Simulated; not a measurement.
# What PBE and PBE0 cost for Li3Al3

Li3Al3 has 6 atoms, and is taken here as neutral and with spin multiplicity 3, which need not be its ground state. A run at the PBE0-D4/def2-TZVP level (153 basis functions) took 13 s, on 4 threads of an Arm Neoverse V1.

Neighbour distances: Al–Al 2.52 to 2.58 Å, Li–Al 2.66 to 2.89 Å. Single points, run with an electronic-structure code. Settings: def2-TZVP (153 functions); unrestricted; no search from other starts. Each run used 4 threads of an Arm Neoverse V1.

| Method | Energy (hartree) | Wall time | Notes |
| --- | --- | --- | --- |
| PBE-D4 | −749.38481 | 4.6 s | started from an earlier run |
| r²SCAN-D4 | −749.74561 | 18 s | started from an earlier run |
| PBE0-D4 | −749.44938 | 13 s |  |

No ratio to PBE-D4 is drawn for r²SCAN-D4 or PBE0-D4, because of different settings or a start from an earlier run.

The PBE0-D4 run was launched with `dft run in.yaml --threads 4 --pin off --events-out ev --progress --plain --max-ram 3916MiB`.

Times are wall-clock times, each measured once on a host shared with other jobs, which makes it rough. The times of the program are those of a development build of December 2026. Results belong to these settings; their convergence is not shown here.
